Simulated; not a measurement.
# How long does CCSD(T) take for VO2?

VO2 has 3 atoms, and is taken here with a charge of −1 and with spin multiplicity 1. A run at the CCSD(T)/def2-TZVPD level (128 basis functions) finished in 19 s, on 2 threads of an Arm Neoverse V2, building on an earlier run.

Neighbour distances: V–O 1.80 Å, O–O 1.43 Å. Single points, computed with an electronic-structure code. Settings: def2-TZVPD (128 functions). Hardware for each run: 2 threads of an Arm Neoverse V2.
- PBE-D4 (no search from other starts; started from an earlier run): 1.4 s; energy −1094.04136 hartree
- r²SCAN-D4 (no search from other starts; started from an earlier run): 3.0 s; energy −1094.29197 hartree, HOMO–LUMO gap 0.21 eV
- PBE0-D4: 4.0 s; energy −1094.01479 hartree, HOMO–LUMO gap 2.22 eV
- CCSD(T) (7 frozen orbitals; no search from other starts; started from an earlier run): 19 s; energy −1093.42715 hartree, correlation energy −0.93807 hartree

No ratio to PBE-D4 is drawn for r²SCAN-D4, PBE0-D4 or CCSD(T), because of different settings or a start from an earlier run. The highest filled level lies above zero in at least one run, where the extra charge is then held only by the finite basis. The T1 diagnostic reaches 0.080, so coupled cluster is less dependable here than usual.

The CCSD(T) run was launched with `dft run in.yaml --threads 2 --pin off --events-out ev --progress --plain --max-ram 4352MiB`.

Each time is the wall time of a single run on a host shared with other jobs, which makes it rough. The times of the program are those of a development build of December 2026. Unless noted, its times include a search for a lower state from other starts. The results hold for the settings shown, and need not be converged.
